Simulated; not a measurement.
# C4H5F4N at 3 levels of theory: results, times and hardware

C4H5F4N (SMILES C=NCC(F)C(F)(F)F) has 14 atoms, and is taken here as neutral and with spin multiplicity 1. A run at the CCSD(T)/def2-SVP level (151 basis functions) took 2.3 min, on 2 threads of an Arm Neoverse V2. Every run below took under five minutes.

Neighbour distances: C–F 1.35 to 1.38 Å, C–N 1.27 to 1.45 Å, C–C 1.53 Å, C–H 1.11 to 1.12 Å. Single points, computed with an electronic-structure code. Hardware for each run: 2 threads of an Arm Neoverse V2.
- MP2 (def2-TZVPP, 349 functions; 9 frozen orbitals): 23 s; energy −608.66315 hartree, correlation energy −1.84090 hartree
- CCSD(T) (def2-SVP, 151 functions; 9 frozen orbitals): 2.3 min; energy −607.60441 hartree, correlation energy −1.51883 hartree

No cost ratio is given, since the runs differ in settings.

Another geometry was used too. Neighbour distances: C–F 1.33 to 1.37 Å, C–N 1.25 to 1.43 Å, C–C 1.53 Å, C–H 1.08 to 1.10 Å. Single point, computed with an electronic-structure code. Settings: def2-SVP (151 functions); no search from other starts. r²SCAN-D4 took 3.9 s on 2 threads of an Arm Neoverse V2. Result: energy −608.78326 hartree.

The CCSD(T)/def2-SVP run was launched with `dft run input.yaml --threads 2 --pin off --max-ram 5220MiB --events-out events.jsonl --progress --plain --runs-dir runs`.

Each time is the wall time of a single run on a host shared with other jobs, which makes it rough. The times of the program are those of a development build of December 2026. Unless noted, its times include a search for a lower state from other starts. Results belong to these settings; their convergence is not shown here.
